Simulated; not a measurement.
# The cost of calculations on C4H8O2S2

C4H8O2S2 (SMILES COC(=S)OCSC) has 16 atoms, and is taken here as neutral and with spin multiplicity 1. A run at the CCSD(T)/def2-SVP level (160 basis functions) took 54 s, on 4 threads of an Arm Neoverse V1. Every run below took under a minute.

Neighbour distances: C–S 1.64 to 1.82 Å, C–O 1.33 to 1.43 Å, C–H 1.10 Å. Single points, run with an electronic-structure code. Each one ran with 4 threads of an Arm Neoverse V1.
- MP2 (def2-TZVPP, 382 functions; 16 frozen orbitals): 13 s; energy −1102.52451 hartree, correlation energy −1.49065 hartree
- CCSD(T) (def2-SVP, 160 functions; 16 frozen orbitals): 54 s; energy −1101.68909 hartree, correlation energy −1.29043 hartree

No ratio is drawn from the two times, since the runs differ in settings.

Another geometry was used too. Neighbour distances: C–S 1.62 to 1.82 Å, C–O 1.32 to 1.42 Å, C–H 1.08 to 1.09 Å. Single point, run with an electronic-structure code. Settings: def2-SVP (160 functions); no search from other starts. r²SCAN-D4 took 2.5 s on 4 threads of an Arm Neoverse V1. Result: energy −1103.35264 hartree.

The CCSD(T)/def2-SVP run was launched with `dft run input.yaml --threads 4 --pin off --max-ram 7830MiB --events-out events.jsonl --progress --plain --runs-dir runs`.

Times are wall-clock times, each measured once on a host shared with other jobs, which makes it rough. The program was a development build of December 2026, and later builds may differ in speed. Unless noted, its times include a search for a lower state from other starts. Results belong to these settings; their convergence is not shown here.
